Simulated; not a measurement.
# Timings for GaBSiH3OF: PBE0, CCSD(T) and more

GaBSiH3OF has 8 atoms, and is taken here as neutral and with spin multiplicity 1. A run at the CCSD(T)/def2-SVP level (107 basis functions) finished in 5.4 s, on 2 threads of an Intel Xeon 6975P-C (Granite Rapids). Every run below took under ten seconds.

Neighbour distances include: Ga–O 1.84 Å, B–Si 2.04 Å, B–F 1.34 Å, B–O 1.33 Å. Single points, computed with an electronic-structure code. Each one ran with 2 threads of an Intel Xeon 6975P-C (Granite Rapids).
- PBE0 (def2-TZVPD, 241 functions; also forces): 5.7 s; energy −2415.71306 hartree, HOMO–LUMO gap 5.95 eV, dipole 3.16 D
- MP2 (def2-TZVPP, 225 functions; 17 frozen orbitals): 3.3 s; energy −2414.05916 hartree, correlation energy −0.89609 hartree
- CCSD(T) (def2-SVP, 107 functions; 17 frozen orbitals): 5.4 s; energy −2413.34711 hartree, correlation energy −0.78260 hartree

No ratio to PBE0/def2-TZVPD is drawn for MP2/def2-TZVPP or CCSD(T)/def2-SVP, since the runs differ in settings.

The CCSD(T)/def2-SVP run was launched with `dft run input.yaml --threads 2 --pin off --max-ram 4350MiB --events-out events.jsonl --progress --plain --runs-dir runs`.

Times are wall-clock times, each measured once on a host shared with other jobs, which makes it rough. The times of the program are those of a development build of December 2026. Unless noted, its times include a search for a lower state from other starts. Results belong to these settings; their convergence is not shown here.
